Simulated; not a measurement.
# LiMnPt2: results and run times by method

The system is a crystal of composition LiMnPt2. A relaxation of cell and atoms at the r²SCAN level (4 atoms, 14×14×14 k mesh) needed 4.9 min, on 1 thread of an Arm Neoverse V1. Every run below took under ten minutes.

Starting cell: 4 atoms, space group Fm-3m, edges of 4.286 Å, angles of 60°, 13.92 Å³ per atom. Relaxations of cell and atoms, computed with an electronic-structure code. Further output: populations. Settings: a 14×14×14 k mesh; spin-polarised.

| Method | Basis | Relaxed volume (Å³/atom) | Gap (eV) | Net moment (μB) | Wall time | Hardware |
| --- | --- | --- | --- | --- | --- | --- |
| PBE | PAW, 420 eV | 14.04 | none | 4.34 | 81 s | 1 thread, Arm Neoverse V2 |
| r²SCAN | PAW, 500 eV | 13.89 | none | 4.56 | 4.9 min | 1 thread, Arm Neoverse V1 |

No cost ratio is given, since the runs differ in hardware and settings.

The r²SCAN run was launched with `dft run input.yaml --threads 1 --pin off --max-ram 2560MiB --backend cpu --events-out ev --progress --plain --runs-dir out`.

Each time is the wall time of a single run on a host shared with other jobs, which makes it rough. The program was a development build of December 2026, and later builds may differ in speed. With spin, its times can include a search for a lower state. Some runs may not have reached the lowest state. The results hold for the settings shown, and need not be converged.
